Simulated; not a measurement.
# The cost of calculations on Si41H46

Si41H46 has 87 atoms, and is taken here as neutral and with spin multiplicity 3, which need not be its ground state. A run at the PBE0-D4/def2-SVP level (968 basis functions) needed 49 s, on one NVIDIA H100 GPU and 11 threads of an AMD EPYC 7R13 (Zen 3). Every run below took under a minute.

Neighbour distances: Si–Si 2.34 to 2.37 Å, Si–H 1.51 Å. Single points, run with an electronic-structure code. Settings: def2-SVP (968 functions); unrestricted; no search from other starts; density fitting. Each one ran with one NVIDIA H100 GPU and 11 threads of an AMD EPYC 7R13 (Zen 3).

| Method | Energy (hartree) | Wall time | Notes |
| --- | --- | --- | --- |
| PBE-D4 | −11887.86011 | 22 s | started from an earlier run |
| PBE0-D4 | −11889.03983 | 49 s |  |

No ratio is drawn from the two times, since the runs differ in settings.

The PBE0-D4 run was launched with `dft run in.yaml --threads 11 --pin off --events-out ev --progress --plain --max-ram 174080MiB --backend cuda --devices 0, --max-vram 75GiB`.

Times are wall-clock times, each measured once on a shared host, where other jobs can slow it. The times of the program are those of a development build of December 2026. The results hold for the settings shown, and need not be converged.
